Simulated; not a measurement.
# Cu16In13Ga3S32: results and run times by method

The system is a periodic cell of composition Cu16In13Ga3S32. A run at the HSE06 level (64 atoms, 1×1×1 k mesh) finished in 45 s, on one NVIDIA GB300 GPU and 8 threads of an Arm Neoverse V2. Every run below took under a minute.

Cell: 64 atoms, space group P1, edges of 10.889, 10.876 and 10.951 Å, angles of 90°, 20.27 Å³ per atom. Single points with forces, populations and analysis of states, computed with an electronic-structure code. Settings: a 1×1×1 k mesh; no spin polarisation. Hardware for each run: one NVIDIA GB300 GPU and 8 threads of an Arm Neoverse V2.

| Method | Basis | Gap (eV) | Largest force (eV/Å) | Wall time |
| --- | --- | --- | --- | --- |
| PBE | PAW, 420 eV | 0.16 | 0.245 | 4.0 s |
| r²SCAN | PAW, 500 eV | 0.48 | 0.389 | 6.5 s |
| HSE06 | PAW, 420 eV | 1.36 | 0.699 | 45 s |

No ratio to PBE is drawn for r²SCAN or HSE06, because of different settings or a GPU on a shared host. The gap is 1.20 eV wider with HSE06 than with PBE.

The HSE06 run was launched with `dft run in.yaml --threads 8 --pin off --max-ram 118750MiB --runs-dir r --events-out ev --progress --plain --backend cuda --devices 0,`.

Each time is the wall time of a single run on a shared host, where other jobs can slow it. Other jobs may have used the GPU too. The program was a development build of December 2026, and later builds may differ in speed. Gaps are read on the k mesh, which can miss the band edges. The results hold for the settings shown, and need not be converged.
